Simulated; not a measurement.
# What PBE and r²SCAN cost for Ca2Bi

The system is a crystal of composition Ca2Bi. A relaxation of cell and atoms at the r²SCAN level (6 atoms, 10×10×10 k mesh) finished in 10 min, on 1 thread of an Arm Neoverse V2.

Starting cell: 6 atoms, space group I4/mmm, edges of 8.918 Å, angles of 149.3°, 149.3° and 44°, 30.71 Å³ per atom. Relaxations of cell and atoms, computed with an electronic-structure code. Settings: a 10×10×10 k mesh; no spin polarisation.
- LDA (plane waves to 420 eV with PAW): 8.9 min on 1 thread of an Intel Xeon at 2.5 GHz (Skylake/Cascade Lake); relaxed volume 30.55 Å³/atom, no gap
- PBE (plane waves to 420 eV with PAW; also fields on a grid): 2.3 min on 1 thread of an Intel Xeon Platinum 8559C (Emerald Rapids); relaxed volume 33.56 Å³/atom, no gap
- r²SCAN (plane waves to 500 eV with PAW; also fields on a grid): 10 min on 1 thread of an Arm Neoverse V2; relaxed volume 33.10 Å³/atom, gap 0.18 eV

No ratio to PBE is drawn for r²SCAN, since the runs differ in hardware and settings.

The r²SCAN run was launched with `dft run input.yaml --threads 1 --pin off --max-ram 2560MiB --backend cpu --events-out ev --progress --plain --runs-dir out`.

Each time is the wall time of a single run on a host shared with other jobs, which makes it rough. The times of the program are those of a development build of December 2026. Gaps are read on the k mesh, which can miss the band edges. Results belong to these settings; their convergence is not shown here.
